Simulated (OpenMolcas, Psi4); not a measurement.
# BNH3OF at 9 levels of theory: results, times and hardware

BNH3OF has 7 atoms, and is taken here with a charge of +1 and with spin multiplicity 2. A run at the MP3/6-311+G** level (106 basis functions) needed 27 s in Psi4, on 1 thread of an Intel Xeon Platinum 8375C (Ice Lake).

Neighbour distances include: B–F 1.34 Å, B–O 1.36 Å, B–N 1.41 Å, O–H 0.96 Å. Single points, run with Psi4 1.11. Settings: 6-311+G** (106 functions); unrestricted.

| Method | Energy (hartree) | Correlation energy (hartree) | Wall time | Hardware | Notes |
| --- | --- | --- | --- | --- | --- |
| PBE | −256.04655 | – | 49 s | 1 thread, AMD EPYC 7R43 (Zen 3) | also forces |
| r²SCAN | −256.20315 | – | 1.9 min | 1 thread, Intel Xeon Platinum 8375C (Ice Lake) | also forces |
| HF | −255.07157 | – | 13 s | 1 thread, Intel Xeon Platinum 8259CL (Cascade Lake) | also forces |
| B3LYP | −256.32818 | – | 47 s | 1 thread, Intel Xeon Platinum 8375C (Ice Lake) | also forces |
| HSE06 | −256.07136 | – | 75 s | 1 thread, Intel Xeon Platinum 8259CL (Cascade Lake) |  |
| TPSSh | −256.32364 | – | 2.0 min | 1 thread, Intel Xeon Platinum 8259CL (Cascade Lake) |  |
| B2PLYP | −256.11815 | – | 41 s | 1 thread, Intel Xeon Platinum 8223CL (Skylake/Cascade Lake) | 4 frozen orbitals; density fitting for correlation |
| MP2 | −255.70479 | −0.63321 | 15 s | 1 thread, Intel Xeon Platinum 8259CL (Cascade Lake) | 4 frozen orbitals |
| MP3 | −255.71308 | −0.64151 | 27 s | 1 thread, Intel Xeon Platinum 8375C (Ice Lake) | 4 frozen orbitals |

No ratio to PBE is drawn for the higher levels, since the runs differ in hardware and settings.

The geometry is the same as above. Single points, computed with OpenMolcas 26.06. Settings: 6-311+G** (106 functions); unrestricted. Each run used 1 thread of an Intel Xeon Platinum 8259CL (Cascade Lake).

| Method | Energy (hartree) |
| --- | --- |
| PBE | −256.04655 |
| r²SCAN | −256.20315 |
| HF | −255.07157 |
| B3LYP | −256.32818 |

The MP3 run was launched with `psi4 -i calc.inp -o calc.out -n 1`.

Each time is the wall time of a single run on a shared host, where other jobs can slow it. Results belong to these settings; their convergence is not shown here.
